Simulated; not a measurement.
# Timings for Si17AsN24H: PBE, HSE06 and more

The system is a supercell of composition Si17AsN24H with a charge of +1 per cell. A run at the HSE06 level (43 atoms, 1×1×1 shifted k mesh) finished in 58 s, on 8 threads of an Arm Neoverse V2, building on an earlier run.

Cell: 43 atoms, edges of 7.663, 7.663 and 8.778 Å, angles of 90°, 90° and 120°, 10.38 Å³ per atom. Single points with forces, run with an electronic-structure code. Settings: spin-polarised; total moment held. Each one ran with 8 threads of an Arm Neoverse V2.
- PBE (plane waves to 420 eV with PAW (an earlier set); 2×2×2 shifted mesh; started from an earlier run; also populations, field gradients and analysis of states): 16 s; gap 0.52 eV, largest force 0.179 eV/Å, net moment 1.00 μB
- r²SCAN (plane waves to 500 eV with PAW (an earlier set); 1×1×1 shifted mesh): 11 s; gap 1.10 eV, largest force 0.331 eV/Å, net moment 1.00 μB
- HSE06 (plane waves to 420 eV with PAW (an earlier set); 1×1×1 shifted mesh; started from an earlier run; also populations, field gradients and analysis of states): 58 s; gap 1.82 eV, largest force 0.389 eV/Å, net moment 1.00 μB

No ratio to PBE is drawn for r²SCAN or HSE06, since the runs differ in settings.

The HSE06 run was launched with `dft run input.yaml --threads 8 --pin off --max-ram 18841MiB --backend cpu --events-out ev --progress --plain --runs-dir out`.

Times are wall-clock times, each measured once on a shared host, where other jobs can slow it. The program was a development build of December 2026, and later builds may differ in speed. With spin, its times can include a search for a lower state. Gaps lie between the cell's highest filled and lowest empty level on the k mesh. The 1×1×1 mesh is coarse, and a denser one would cost more. Results belong to these settings; their convergence is not shown here.
